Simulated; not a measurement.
# Ta8PtN6: results and run times by method

The system is a supercell of composition Ta8PtN6. A run at the r²SCAN level (15 atoms, 4×4×4 k mesh) finished in 18 s, on 4 threads of an Intel Xeon Platinum 8488C (Sapphire Rapids). Every run below took under a minute.

Cell: 15 atoms, edges of 6.245 Å, angles of 60°, 11.48 Å³ per atom. Single points with forces, computed with an electronic-structure code. Settings: a 4×4×4 k mesh; no spin polarisation. Each run used 4 threads of an Intel Xeon Platinum 8488C (Sapphire Rapids).

| Method | Basis | Gap (eV) | Largest force (eV/Å) | Wall time |
| --- | --- | --- | --- | --- |
| LDA | PAW (an earlier set), 420 eV | none | 0.197 | 11 s |
| PBEsol | PAW (an earlier set), 420 eV | none | 0.143 | 12 s |
| r²SCAN | PAW (an earlier set), 500 eV | none | 0.438 | 18 s |

No ratio to LDA is drawn for r²SCAN, since the runs differ in settings.

The r²SCAN run was launched with `dft run input.yaml --threads 4 --pin off --max-ram 9420MiB --backend cpu --events-out ev --progress --plain --runs-dir out`.

Each time is the wall time of a single run on a host shared with other jobs, which makes it rough. The program was a development build of December 2026, and later builds may differ in speed. The results hold for the settings shown, and need not be converged.
